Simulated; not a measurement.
# Timings for CH6GaNO: PBE, CCSD(T) and more

CH6GaNO has 10 atoms, and is taken here as neutral and with spin multiplicity 1. A run at the CCSD(T)/def2-TZVPP level (225 basis functions) needed 2.2 min, on 4 threads of an Arm Neoverse V1. Every run below took under five minutes.

Neighbour distances include: Ga–O 1.79 Å, Ga–N 1.81 Å, C–O 1.40 Å, Ga–H 1.55 Å. The geometry need not be a minimum. Single points, computed with an electronic-structure code. Each run used 4 threads of an Arm Neoverse V1.

| Method | Basis | Energy (hartree) | Correlation energy (hartree) | HOMO–LUMO gap (eV) | Wall time | Notes |
| --- | --- | --- | --- | --- | --- | --- |
| BLYP-D4 | def2-TZVPP (225 functions) | −2096.67858 | – | – | 1.8 s |  |
| PBE-D4 | def2-TZVPP (225 functions) | −2096.15725 | – | – | 1.7 s |  |
| B97M-V | def2-TZVPP (225 functions) | −2096.24826 | – | – | 9.0 s |  |
| r²SCAN-D4 | def2-TZVPP (225 functions) | −2096.54829 | – | – | 3.6 s |  |
| HF | STO-3G (39 functions) | −2069.39424 | – | – | 0.15 s |  |
| B3LYP-D4 | def2-TZVPP (225 functions) | −2096.71841 | – | – | 2.3 s |  |
| PBE0-D4 | def2-TZVPP (225 functions) | −2096.20552 | – | 7.13 | 2.4 s |  |
| ωB97M-V | def2-TZVPP (225 functions) | −2096.47331 | – | – | 7.5 s |  |
| B2PLYP | def2-TZVPP (225 functions) | −2096.15663 | – | – | 4.3 s | 12 frozen orbitals |
| MP2 | def2-QZVPP (440 functions) | −2095.23369 | −1.15636 | – | 29 s | 12 frozen orbitals |
| RPA@PBE | def2-TZVPP (225 functions) | −2095.32918 | −1.36747 | – | 5.5 s | 12 frozen orbitals |
| CCSD(T) | def2-TZVPP (225 functions) | −2094.94398 | −0.91612 | – | 2.2 min | 12 frozen orbitals |

On like hardware and at like settings, B2PLYP/def2-TZVPP took about 2.5 times as long as PBE-D4/def2-TZVPP, RPA@PBE/def2-TZVPP about 3.2 times and CCSD(T)/def2-TZVPP about 76 times. No ratio to PBE-D4/def2-TZVPP is drawn for MP2/def2-QZVPP, since the runs differ in settings.

The CCSD(T)/def2-TZVPP run was launched with `dft run in.yaml --threads 4 --pin off --events-out ev --progress --plain --max-ram 9574MiB`.

Times are wall-clock times, each measured once on a shared host, where other jobs can slow it. The program was a development build of December 2026, and later builds may differ in speed. Unless noted, its times include a search for a lower state from other starts. The results hold for the settings shown, and need not be converged.
